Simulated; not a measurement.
# How long does HSE06 take for Ti36HO71?

The system is a supercell of composition Ti36HO71 with a charge of −1 per cell. A run at the HSE06 level (108 atoms, 1×1×1 k mesh) took 16 s, on one NVIDIA H100 GPU and 4 threads of an AMD EPYC 7R13 (Zen 3), building on an earlier run. Every run below took under a minute.

Cell: 108 atoms, edges of 11.396, 11.396 and 11.091 Å, angles of 110°, 110° and 90°, 11.67 Å³ per atom. Single points with forces, run with an electronic-structure code. Settings: no spin polarisation. Each one ran with one NVIDIA H100 GPU and 4 threads of an AMD EPYC 7R13 (Zen 3).

| Method | Basis | k mesh | Gap (eV) | Largest force (eV/Å) | Wall time | Notes |
| --- | --- | --- | --- | --- | --- | --- |
| PBE | PAW (an earlier set), 420 eV | 2×2×2 shifted | 0.02 | 0.114 | 19 s | started from an earlier run; also populations and analysis of states |
| r²SCAN | PAW (an earlier set), 500 eV | 1×1×1 | 0.32 | 0.119 | 5.3 s |  |
| HSE06 | PAW (an earlier set), 420 eV | 1×1×1 | 0.48 | 0.354 | 16 s | started from an earlier run; also populations and analysis of states |

No ratio to PBE is drawn for r²SCAN or HSE06, since the runs differ in settings. At one k point in this cell, the results of HSE06 may be off.

Times are wall-clock times, each measured once on a shared host, where other jobs can slow it. Other jobs may have used the GPU too. The program was a development build of December 2026, and later builds may differ in speed. Gaps lie between the cell's highest filled and lowest empty level on the k mesh. The results hold for the settings shown, and need not be converged.
